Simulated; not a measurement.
# Timings for Si3Cl: r²SCAN, CCSD(T) and more

Si3Cl (SMILES [Si]=[Si]=[Si+]Cl) has 4 atoms, and is taken here with a charge of +1 and with spin multiplicity 3, which need not be its ground state. A run at the CCSD(T)/def2-TZVP level (148 basis functions) finished in 62 s, on 1 thread of an Intel Xeon 6975P-C (Granite Rapids). Every run below took under five minutes.

Neighbour distances: Si–Cl 2.03 Å, Si–Si 2.24 to 2.30 Å. Single points, run with an electronic-structure code. Settings: unrestricted. Each run used 1 thread of an Intel Xeon 6975P-C (Granite Rapids).

| Method | Basis | Energy (hartree) | Wall time | Notes |
| --- | --- | --- | --- | --- |
| r²SCAN-D4 | def2-SVP (72 functions) | −1327.76634 | 4.2 s | no search from other starts |
| HF | STO-3G (36 functions) | −1311.13276 | 1.5 s |  |

No ratio is drawn from the two times, since the runs differ in settings. ⟨S²⟩ of the unrestricted determinant reaches 2.21, against 2.00 for a pure spin state.

Another geometry was used too. Neighbour distances: Si–Cl 2.06 Å, Si–Si 2.27 to 2.55 Å. Single point, computed with an electronic-structure code. Settings: def2-TZVP (148 functions); unrestricted. CCSD(T) (20 frozen orbitals) took 62 s on 1 thread of an Intel Xeon 6975P-C (Granite Rapids). Result: energy −1326.50249 hartree, correlation energy −0.50279 hartree.

⟨S²⟩ of the unrestricted determinant reaches 2.21, against 2.00 for a pure spin state. The T1 diagnostic reaches 0.048, so coupled cluster is less dependable here than usual.

The CCSD(T)/def2-TZVP run was launched with `dft run input.yaml --threads 1 --pin off --max-ram 2610MiB --events-out events.jsonl --progress --plain --runs-dir runs`.

Times are wall-clock times, each measured once on a host shared with other jobs, which makes it rough. The program was a development build of December 2026, and later builds may differ in speed. Unless noted, its times include a search for a lower state from other starts. Results belong to these settings; their convergence is not shown here.
